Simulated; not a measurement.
# BH3O at 12 levels of theory: results, times and hardware

BH3O has 5 atoms, and is taken here as neutral and with spin multiplicity 1. A run at the CCSD(T)/def2-TZVPP level (104 basis functions) took 1.2 s, on 2 threads of an Arm Neoverse V2. Every run below took under ten seconds.

Neighbour distances: B–O 1.20 Å, B–H 1.17 Å, H–H 0.75 Å. No bond of normal length joins BHO and H2, which come within 2.65 Å. Single points, computed with an electronic-structure code. Each run used 2 threads of an Arm Neoverse V2.

| Method | Basis | Energy (hartree) | Correlation energy (hartree) | HOMO–LUMO gap (eV) | Wall time | Notes |
| --- | --- | --- | --- | --- | --- | --- |
| LDA | def2-TZVPP (104 functions) | −101.05977 | – | – | 0.25 s |  |
| PBE-D4 | def2-TZVPP (104 functions) | −101.79699 | – | – | 0.45 s |  |
| B97M-V | def2-TZVPP (104 functions) | −101.90944 | – | – | 2.1 s |  |
| r²SCAN-D4 | def2-TZVPP (104 functions) | −101.86559 | – | – | 1.0 s |  |
| HF | STO-3G (13 functions) | −99.94195 | – | – | 0.05 s |  |
| B3LYP-D4 | def2-TZVPP (104 functions) | −101.94054 | – | – | 0.50 s |  |
| PBE0-D4 | def2-TZVPP (104 functions) | −101.79919 | – | 10.44 | 0.50 s |  |
| ωB97M-V | def2-TZVPP (104 functions) | −101.88136 | – | – | 1.8 s |  |
| PBE-QIDH | def2-TZVPP (104 functions) | −101.78612 | – | – | 0.85 s | 2 frozen orbitals |
| MP2 | def2-QZVPP (204 functions) | −101.73478 | −0.38739 | – | 1.9 s | 2 frozen orbitals |
| RPA@PBE | def2-TZVPP (104 functions) | −101.91134 | −0.59048 | – | 0.90 s | 2 frozen orbitals |
| CCSD(T) | def2-TZVPP (104 functions) | −101.72869 | −0.38696 | – | 1.2 s | 2 frozen orbitals |

With matching settings and hardware, ωB97M-V/def2-TZVPP took about 0.83 times as long as B97M-V/def2-TZVPP, and CCSD(T)/def2-TZVPP about 0.60 times. A ratio under one can come from fewer iterations or a quieter host. No ratio to B97M-V/def2-TZVPP is drawn for the other higher levels, because of different settings or a very short run.

The CCSD(T)/def2-TZVPP run was launched with `dft run in.yaml --threads 2 --pin off --events-out ev --progress --plain --max-ram 4352MiB`.

Each time is the wall time of a single run on a shared host, where other jobs can slow it. The times of the program are those of a development build of December 2026. Unless noted, its times include a search for a lower state from other starts. The results hold for the settings shown, and need not be converged.
